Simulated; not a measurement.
# Al32N32O at 2 levels of theory: results, times and hardware

The system is a supercell of composition Al32N32O with a charge of +1 per cell. A run at the HSE06 level (65 atoms, 1×1×1 shifted k mesh) took 17 s, on one NVIDIA GB200 GPU and 8 threads of an Arm Neoverse V2. Every run below took under a minute.

Cell: 65 atoms, edges of 8.755 Å, angles of 90°, 10.33 Å³ per atom. Single point with forces, populations and analysis of states, run with an electronic-structure code. Settings: plane waves to 420 eV with PAW; a 1×1×1 shifted k mesh; spin-polarised; symmetry off; total moment held. HSE06 took 17 s on one NVIDIA GB200 GPU and 8 threads of an Arm Neoverse V2. Result: gap 1.42 eV, largest force 0.426 eV/Å, net moment 1.00 μB.

At one k point in this cell, the results of HSE06 may be off.

Starting cell: 65 atoms, edges of 8.755 Å, angles of 90°, 10.33 Å³ per atom. Its atoms' positions may differ from those above. Relaxation of the atoms, computed with an electronic-structure code. Further output: populations. Settings: plane waves to 420 eV with PAW; a 1×1×1 shifted k mesh; spin-polarised; symmetry off. PBEsol took 35 s on 7 threads of an Arm Neoverse V2. Result: gap 0.44 eV, net moment 3.00 μB.

The HSE06 run was launched with `dft run in.yaml --threads 8 --pin off --max-ram 118750MiB --runs-dir r --events-out ev --progress --plain --backend cuda --devices 0, --max-vram 170GiB`.

Times are wall-clock times, each measured once on a host shared with other jobs, which makes it rough. Other jobs may have used the GPU too. The program was a development build of December 2026, and later builds may differ in speed. With spin, its times can include a search for a lower state. Gaps lie between the cell's highest filled and lowest empty level on the k mesh. The 1×1×1 mesh is coarse, and a denser one would cost more. Some runs may not have reached the lowest state. The results hold for the settings shown, and need not be converged.
